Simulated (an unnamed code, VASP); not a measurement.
What PBE and G₀W₀@PBE cost for Bi2Se3

The system is a crystal of composition Bi2Se3. A run at the G₀W₀@PBE level (5 atoms, 4×4×4 k mesh) needed 50 s in the unnamed code, on one NVIDIA H100 GPU and 2 threads of an AMD EPYC 7R13 (Zen 3).

Cell: 5 atoms, space group R-3m, edges of 9.840 Å, angles of 24.3°, 28.38 Å³ per atom. Single points, computed with the unnamed code. Settings: no spin polarisation.

Method      Basis        k mesh  Gap (eV)  Pressure (GPa)  Largest force (eV/Å)  Wall time  Hardware                                              Notes
PBE         PAW, 420 eV  4×4×4   0.23      2.4             0.185                 2.0 s      2 threads, Intel Xeon 6975P-C (Granite Rapids)        also forces, stress and fields on a grid
r²SCAN      PAW, 500 eV  6×6×6   0.49      1.4             0.068                 11 s       4 threads, Intel Xeon Platinum 8259CL (Cascade Lake)  also forces and stress
HF          PAW, 420 eV  4×4×4   5.19      5.0             0.793                 2.7 min    2 threads, Arm Neoverse V1                            also forces and stress
B3LYP       PAW, 420 eV  4×4×4   1.04      4.1             0.058                 83 s       2 threads, AMD EPYC 7B13 (Zen 3)                      also forces and stress
HSE06       PAW, 420 eV  6×6×6   0.65      0.6             0.169                 2.6 min    1 × NVIDIA H100 + 2 threads, AMD EPYC 7R13 (Zen 3)    also forces, stress and bands on a path
PBE0        PAW, 420 eV  4×4×4   1.19      0.5             0.236                 2.9 min    2 threads, Intel Xeon at 2.7 GHz                      also forces, stress and fields on a grid
G₀W₀@HSE06  PAW, 420 eV  4×4×4   0.62      –               –                     74 s       1 × NVIDIA H100 + 2 threads, AMD EPYC 7R13 (Zen 3)    322 empty bands; screening to 100 eV; contour deformation
G₀W₀@PBE    PAW, 420 eV  4×4×4   0.48      –               –                     50 s       1 × NVIDIA H100 + 2 threads, AMD EPYC 7R13 (Zen 3)    714 empty bands; screening to 170 eV; contour deformation

No ratio to PBE is drawn for the higher levels, since the runs differ in hardware or settings. The gap is 0.81 eV wider with B3LYP than with PBE. The 0.62 eV of G₀W₀@HSE06 is a quasiparticle gap; its starting point has 0.65 eV.

The starting cell is the same as above. Relaxations of cell and atoms, run with the unnamed code. Settings: an 8×8×8 k mesh; no spin polarisation.

Method  Basis        Relaxed volume (Å³/atom)  Gap (eV)  Wall time  Hardware
PBE     PAW, 420 eV  31.62                     0.69      3.3 min    2 threads, Intel Xeon at 2.5 GHz (Skylake/Cascade Lake)
r²SCAN  PAW, 500 eV  30.14                     0.80      2.2 min    2 threads, AMD EPYC 7R13 (Zen 3)

No cost ratio is given, since the runs differ in hardware and settings.

Another cell: 5 atoms, space group R-3m, edges of 10.043 Å, angles of 23.8°, 28.99 Å³ per atom. Single points with forces, stress and fields on a grid, computed with VASP 6.6.1. Settings: plane waves to 520 eV with PAW (Bi_d, Se); no spin polarisation.

Method  k mesh  Gap (eV)  Pressure (GPa)  Largest force (eV/Å)  Hardware                                                Notes
LDA     8×8×8   0.21      −1.9            0.070                 1 MPI rank, Intel Xeon 6975P-C (Granite Rapids)
r²SCAN  8×8×8   0.62      1.0             0.030                 1 MPI rank, Intel Xeon 6975P-C (Granite Rapids)
HSE06   4×4×4   0.80      0.0             0.212                 4 MPI ranks, Intel Xeon Platinum 8259CL (Cascade Lake)  PRECFOCK = Fast

From LDA to r²SCAN the gap goes from 0.21 to 0.62 eV.

Each step of the HSE06 (VASP) run was launched with:
    mpirun -np 4 vasp_std > vasp.out

Times are wall-clock times, each measured once on a host shared with other jobs, which makes it rough. Other jobs may have used the GPU too. The unnamed code was a development build of December 2026, and later builds may differ in speed. Gaps are read on the k mesh, which can miss the band edges. Results belong to these settings; their convergence is not shown here.
